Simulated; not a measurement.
# What PBE and PBE0 cost for P2S2

P2S2 has 4 atoms, and is taken here as neutral and with spin multiplicity 3, which need not be its ground state. A run at the PBE0-D4/def2-TZVPD level (178 basis functions) needed 5.5 s, on 4 threads of an AMD EPYC 7R43 (Zen 3). Every run below took under ten seconds.

Neighbour distances: P–S 2.00 to 2.24 Å, P–P 2.21 Å. Single points, run with an electronic-structure code. Settings: def2-TZVPD (178 functions); unrestricted; no search from other starts. Each one ran with 4 threads of an AMD EPYC 7R43 (Zen 3).

| Method | Energy (hartree) | Wall time | Notes |
| --- | --- | --- | --- |
| PBE-D4 | −1478.50525 | 2.2 s | started from an earlier run |
| r²SCAN-D4 | −1479.03748 | 4.9 s | started from an earlier run |
| PBE0-D4 | −1478.60967 | 5.5 s |  |

No ratio to PBE-D4 is drawn for r²SCAN-D4 or PBE0-D4, because of different settings or a start from an earlier run.

The PBE0-D4 run was launched with `dft run in.yaml --threads 4 --pin off --events-out ev --progress --plain --max-ram 3916MiB`.

Each time is the wall time of a single run on a host shared with other jobs, which makes it rough. The times of the program are those of a development build of December 2026. Results belong to these settings; their convergence is not shown here.
